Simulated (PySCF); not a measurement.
# The cost of calculations on C2H7BO2Si

C2H7BO2Si (SMILES BC1CO[SiH2]O1) has 13 atoms, and is taken here as neutral and with spin multiplicity 1. An NMR calculation at the B3LYP/pcSseg-1 level (144 basis functions) took 11 s in PySCF, on 1 thread of an Arm Neoverse V1. Every run below took under a minute.

Neighbour distances include: Si–O 1.68 Å, C–O 1.41 to 1.42 Å, C–C 1.54 Å, B–C 1.55 Å. NMR calculations, computed with PySCF 2.14.0 (with in-house routines). Settings: pcSseg-1 (144 functions); density fitting. Each run used 1 thread of an Arm Neoverse V1.
- OPBE: 19 s; mean C shielding 110.2 ppm, mean H shielding 25.68 ppm, HOMO–LUMO gap 4.01 eV
- PBE: 18 s; mean C shielding 100.9 ppm, mean H shielding 25.57 ppm, HOMO–LUMO gap 3.79 eV
- B3LYP: 11 s; mean C shielding 102.4 ppm, mean H shielding 26.05 ppm, HOMO–LUMO gap 5.85 eV
- B97-2: 11 s; mean C shielding 109.5 ppm, mean H shielding 26.09 ppm, HOMO–LUMO gap 6.10 eV
- PBE0: 10 s; mean C shielding 109.1 ppm, mean H shielding 25.87 ppm, HOMO–LUMO gap 6.33 eV

With matching settings and hardware, PBE0 took about 0.57 times as long as PBE. A ratio under one can come from fewer iterations or a quieter host.

Each time is the wall time of a single run on a host shared with other jobs, which makes it rough. The results hold for the settings shown, and need not be converged.
